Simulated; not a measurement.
# C2H3NSn: results and run times by method

C2H3NSn (SMILES C#[C][Sn-]=[NH2+]) has 7 atoms, and is taken here as neutral and with spin multiplicity 1. A run at the r²SCAN-D4/def2-SVP level (83 basis functions) finished in 1.2 s, on 2 threads of an Arm Neoverse V1. Every run below took under ten seconds.

Neighbour distances include: Sn–N 2.03 Å, Sn–C 2.18 Å, C–C 1.21 Å, N–H 1.01 Å. Single points, run with an electronic-structure code. Hardware for each run: 2 threads of an Arm Neoverse V1.

| Method | Basis | Energy (hartree) | Wall time | Notes |
| --- | --- | --- | --- | --- |
| r²SCAN-D4 | def2-SVP (83 functions) | −346.90078 | 1.2 s | no search from other starts; core potential |
| HF | STO-3G (45 functions) | −6093.50161 | 0.34 s |  |

No cost ratio is given, since the runs differ in settings.

The r²SCAN-D4/def2-SVP run was launched with `dft run input.yaml --threads 2 --pin off --max-ram 4350MiB --events-out events.jsonl --progress --plain --runs-dir runs`.

Times are wall-clock times, each measured once on a host shared with other jobs, which makes it rough. The program was a development build of December 2026, and later builds may differ in speed. Unless noted, its times include a search for a lower state from other starts. The results hold for the settings shown, and need not be converged.
